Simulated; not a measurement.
# The cost of calculations on C2H7NOSi

C2H7NOSi (SMILES NC1([SiH3])CO1) has 12 atoms, and is taken here as neutral and with spin multiplicity 1. A run at the CCSD(T)/def2-TZVPP level (264 basis functions) finished in 46 s, on 4 threads of an Intel Xeon 6975P-C (Granite Rapids).

Neighbour distances include: Si–C 1.88 Å, C–O 1.42 to 1.46 Å, C–N 1.41 Å, C–C 1.46 Å. Single points, computed with an electronic-structure code. Each one ran with 4 threads of an Intel Xeon 6975P-C (Granite Rapids).

| Method | Basis | Energy (hartree) | Correlation energy (hartree) | HOMO–LUMO gap (eV) | Dipole (D) | Wall time | Notes |
| --- | --- | --- | --- | --- | --- | --- | --- |
| LDA | def2-TZVPP (264 functions) | −497.04399 | – | 5.58 | – | 0.70 s |  |
| revPBE-D4 | def2-TZVPP (264 functions) | −499.84064 | – | 5.70 | – | 1.1 s |  |
| B97M-V | def2-TZVPP (264 functions) | −499.82986 | – | 6.25 | – | 3.9 s |  |
| r²SCAN-D4 | def2-TZVPP (264 functions) | −499.79462 | – | 6.43 | 1.18 | 2.2 s | also forces |
| HSE06-D4 | def2-TZVPP (264 functions) | −499.56259 | – | 7.21 | – | 1.8 s |  |
| LC-ωPBE | def2-TZVPP (264 functions) | −499.71905 | – | 12.88 | – | 1.4 s |  |
| PBE0-D4 | def2-TZVPP (264 functions) | −499.58076 | – | 7.99 | – | 1.6 s |  |
| PBE-QIDH | def2-TZVPP (264 functions) | −499.45684 | – | – | – | 3.0 s | 9 frozen orbitals |
| MP2 | def2-QZVPP (508 functions) | −499.08500 | −0.97258 | – | – | 13 s | 9 frozen orbitals |
| RPA@PBE | def2-TZVPP (264 functions) | −499.51981 | −1.48820 | – | – | 3.0 s | 9 frozen orbitals |
| CCSD(T) | def2-TZVPP (264 functions) | −499.07941 | −0.98581 | – | – | 46 s | 9 frozen orbitals |

At the same numerical settings on the same kind of machine, PBE-QIDH/def2-TZVPP took about 2.9 times as long as revPBE-D4/def2-TZVPP, RPA@PBE/def2-TZVPP about 2.8 times and CCSD(T)/def2-TZVPP about 43 times. No ratio to revPBE-D4/def2-TZVPP is drawn for r²SCAN-D4/def2-TZVPP or MP2/def2-QZVPP, since the runs differ in settings.

The CCSD(T)/def2-TZVPP run was launched with `dft run in.yaml --threads 4 --pin off --events-out ev --progress --plain --max-ram 10444MiB`.

Times are wall-clock times, each measured once on a host shared with other jobs, which makes it rough. The program was a development build of December 2026, and later builds may differ in speed. Unless noted, its times include a search for a lower state from other starts. Results belong to these settings; their convergence is not shown here.
